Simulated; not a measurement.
How long does r²SCAN take for LiHf31O63?

The system is a supercell of composition LiHf31O63. A run at the r²SCAN level (95 atoms, 1×1×1 k mesh) needed 12 s, on one NVIDIA H100 GPU and 4 threads of an AMD EPYC 7R13 (Zen 3). Every run below took under a minute.

Cell: 95 atoms, edges of 10.323, 10.425 and 10.705 Å, angles of 90°, 99.7° and 90°, 11.96 Å³ per atom. Single points with forces, run with an electronic-structure code. Settings: a 1×1×1 k mesh; spin-polarised; total moment held. Each run used one NVIDIA H100 GPU and 4 threads of an AMD EPYC 7R13 (Zen 3).

Method  Basis                         Gap (eV)  Largest force (eV/Å)  Net moment (μB)  Wall time  Notes
PBE     PAW (an earlier set), 420 eV  0.10      0.032                 1.00             7.4 s      started from an earlier run
r²SCAN  PAW (an earlier set), 500 eV  0.11      0.277                 1.00             12 s

No cost ratio is given, since the runs differ in settings.

Each time is the wall time of a single run on a shared host, where other jobs can slow it. Other jobs may have used the GPU too. The times of the program are those of a development build of December 2026. With spin, its times can include a search for a lower state. Gaps lie between the cell's highest filled and lowest empty level on the k mesh. The results hold for the settings shown, and need not be converged.
